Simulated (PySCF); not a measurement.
# The cost of calculations on C3H10BNO2Si2

C3H10BNO2Si2 (SMILES [SiH3]N([SiH3])[BH-]1OC=CC=[O+]1) has 19 atoms, and is taken here as neutral and with spin multiplicity 1. An NMR calculation at the PBE0/pcSseg-1 level (217 basis functions) took 2.0 min in PySCF, on 1 thread of an Intel Xeon at 2.5 GHz. Every run below took under five minutes.

Neighbour distances include: Si–N 1.74 to 1.75 Å, C–O 1.27 Å, B–O 1.54 Å, B–N 1.49 Å. NMR calculations, computed with PySCF 2.14.0 (with in-house routines). Settings: pcSseg-1 (217 functions); density fitting. Hardware for each run: 1 thread of an Intel Xeon at 2.5 GHz.

| Method | Mean C shielding (ppm) | Mean H shielding (ppm) | HOMO–LUMO gap (eV) | Wall time | Notes |
| --- | --- | --- | --- | --- | --- |
| PBE0 | 27.5 | 25.96 | 4.69 | 2.0 min | also field gradients and a triplet excitation |
| mPW1PW91 | 26.6 | 26.05 | 4.69 | 1.8 min |  |

No ratio is drawn from the two times, since the runs differ in settings.

Times are wall-clock times, each measured once on a host shared with other jobs, which makes it rough. Results belong to these settings; their convergence is not shown here.
